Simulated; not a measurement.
# What HF and r²SCAN cost for AgPBrF3

AgPBrF3 (SMILES F[P+](F)(F)[Ag-][Br]) has 6 atoms, and is taken here as neutral and with spin multiplicity 3, which need not be its ground state. A run at the r²SCAN-D4/def2-SVP level (123 basis functions) took 7.8 s, on 2 threads of an Arm Neoverse V1. Every run below took under a minute.

Neighbour distances: Ag–Br 2.70 Å, Ag–P 2.60 Å, P–F 1.60 to 1.65 Å. Single points, run with an electronic-structure code. Settings: unrestricted. Each one ran with 2 threads of an Arm Neoverse V1.

| Method | Basis | Energy (hartree) | Wall time | Notes |
| --- | --- | --- | --- | --- |
| r²SCAN-D4 | def2-SVP (123 functions) | −3361.26564 | 7.8 s | no search from other starts; core potential |
| HF | STO-3G (69 functions) | −8322.30421 | 14 s |  |

No ratio is drawn from the two times, since the runs differ in settings.

The r²SCAN-D4/def2-SVP run was launched with `dft run input.yaml --threads 2 --pin off --max-ram 5220MiB --events-out events.jsonl --progress --plain --runs-dir runs`.

Times are wall-clock times, each measured once on a shared host, where other jobs can slow it. The times of the program are those of a development build of December 2026. Unless noted, its times include a search for a lower state from other starts. The results hold for the settings shown, and need not be converged.
